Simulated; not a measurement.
# What PBE and CCSD(T) cost for GeSiH6O3

GeSiH6O3 (SMILES [OH][GeH2][SiH](O)O) has 11 atoms, and is taken here as neutral and with spin multiplicity 1. A run at the CCSD(T)/def2-TZVPP level (267 basis functions) took 10 s, on one NVIDIA H100 GPU and 2 threads of an AMD EPYC 7R13 (Zen 3). Every run below took under a minute.

Neighbour distances include: Ge–Si 2.38 Å, Ge–O 1.81 Å, Si–O 1.64 Å, Ge–H 1.54 Å. Single points, computed with an electronic-structure code.

| Method | Basis | Energy (hartree) | Correlation energy (hartree) | HOMO–LUMO gap (eV) | Dipole (D) | Wall time | Hardware | Notes |
| --- | --- | --- | --- | --- | --- | --- | --- | --- |
| PBE-D4 | def2-TZVPP (267 functions) | −2595.31473 | – | 5.42 | 0.84 | 3.8 s | 2 threads, AMD EPYC 7R13 (Zen 3) | also forces |
| r²SCAN-D4 | def2-TZVPP (267 functions) | −2595.87566 | – | 6.03 | 0.88 | 8.0 s | 2 threads, AMD EPYC 7R13 (Zen 3) | also forces |
| B3LYP-D4 | def2-TZVPP (267 functions) | −2596.10250 | – | 7.06 | 0.98 | 9.5 s | 2 threads, AMD EPYC 7R13 (Zen 3) | also forces |
| PBE0-D4 | def2-TZVPP (267 functions) | −2595.39743 | – | 7.49 | – | 6.5 s | 2 threads, AMD EPYC 7R13 (Zen 3) |  |
| ωB97M-V | def2-TZVPP (267 functions) | −2595.80839 | – | 11.31 | 1.00 | 18 s | 2 threads, AMD EPYC 7R13 (Zen 3) | also forces |
| B2PLYP | def2-TZVPP (267 functions) | −2595.38552 | – | – | – | 11 s | 2 threads, AMD EPYC 7R13 (Zen 3) | 17 frozen orbitals |
| MP2 | def2-QZVPP (510 functions) | −2594.12844 | −1.43797 | – | – | 15 s | 1 × NVIDIA H100 + 2 threads, AMD EPYC 7R13 (Zen 3) | 17 frozen orbitals |
| CCSD(T) | def2-TZVPP (267 functions) | −2593.79594 | −1.16803 | – | – | 10 s | 1 × NVIDIA H100 + 2 threads, AMD EPYC 7R13 (Zen 3) | 17 frozen orbitals |

With matching settings and hardware, r²SCAN-D4/def2-TZVPP took about 2.1 times as long as PBE-D4/def2-TZVPP, and ωB97M-V/def2-TZVPP about 4.6 times. No ratio to PBE-D4/def2-TZVPP is drawn for some of the others, since the runs differ in hardware or settings.

Neighbour distances at the start include: Ge–Si 2.39 Å, Ge–O 1.84 Å, Si–O 1.67 to 1.68 Å, Ge–H 1.56 Å. Geometry optimisation, run with an electronic-structure code. Settings: def2-TZVP (214 functions). PBE0-D4 took 27 s on one NVIDIA H100 GPU and 2 threads of an AMD EPYC 7R13 (Zen 3). Result: energy −2595.39213 hartree, dipole 1.00 D.

The CCSD(T)/def2-TZVPP run was launched with `dft run in.yaml --threads 2 --pin off --events-out ev --progress --plain --max-ram 32768MiB --backend cuda --devices 0, --max-vram 18GiB`.

Times are wall-clock times, each measured once on a shared host, where other jobs can slow it. Other jobs may have used the GPU too. The times of the program are those of a development build of December 2026. Unless noted, its times include a search for a lower state from other starts. Results belong to these settings; their convergence is not shown here.
